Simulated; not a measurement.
CsK: results and run times by method

CsK (SMILES [K][Cs]) has 2 atoms, and is taken here as neutral and with spin multiplicity 3, which need not be its ground state. A run at the B3LYP-D4/def2-QZVPP level (132 basis functions) finished in 16 s, on 2 threads of an AMD EPYC (Zen 3).

Neighbour distances: Cs–K 5.50 Å. Single points, computed with an electronic-structure code. Settings: def2-QZVPP (132 functions); unrestricted; core potential. Hardware for each run: 2 threads of an AMD EPYC (Zen 3).

Method     Energy (hartree)  Wall time
PBE-D4     −619.86075        18 s
r²SCAN-D4  −620.03651        34 s
B3LYP-D4   −620.09994        16 s
PBE0-D4    −619.89956        15 s

No ratio to PBE-D4 is drawn for r²SCAN-D4, B3LYP-D4 or PBE0-D4, because of searches for a lower state.

The B3LYP-D4 run was launched with:
    dft run input.yaml --threads 2 --pin off --max-ram 5120MiB --backend cpu --events-out ev --progress --plain --runs-dir out

Each time is the wall time of a single run on a shared host, where other jobs can slow it. The times of the program are those of a development build of December 2026. Unless noted, its times include a search for a lower state from other starts. The results hold for the settings shown, and need not be converged.
